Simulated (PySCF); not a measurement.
# How long does PBE0 take for B3PN3H7O4?

B3PN3H7O4 (SMILES O=P(O)(O)OB1NBNBN1) has 18 atoms, and is taken here as neutral and with spin multiplicity 1. An NMR calculation at the PBE0/pcSseg-1 level (229 basis functions) took 65 s in PySCF, on 1 thread of an Intel Xeon Platinum 8259CL (Cascade Lake). Every run below took under five minutes.

Neighbour distances include: P–O 1.46 to 1.61 Å, B–O 1.39 Å, B–N 1.41 to 1.42 Å, O–H 0.96 Å. NMR calculations, run with PySCF 2.14.0 (with in-house routines). Settings: density fitting. Each one ran with 1 thread of an Intel Xeon Platinum 8259CL (Cascade Lake).

| Method | Basis | Mean H shielding (ppm) | HOMO–LUMO gap (eV) | Wall time | Notes |
| --- | --- | --- | --- | --- | --- |
| OPBE | def2-SVP (193 functions) | 26.73 | 6.25 | 39 s | continuum solvent, water |
| PBE0 | pcSseg-1 (229 functions) | 27.01 | 8.46 | 65 s | also field gradients |

No cost ratio is given, since the runs differ in settings.

Each time is the wall time of a single run on a shared host, where other jobs can slow it. The results hold for the settings shown, and need not be converged.
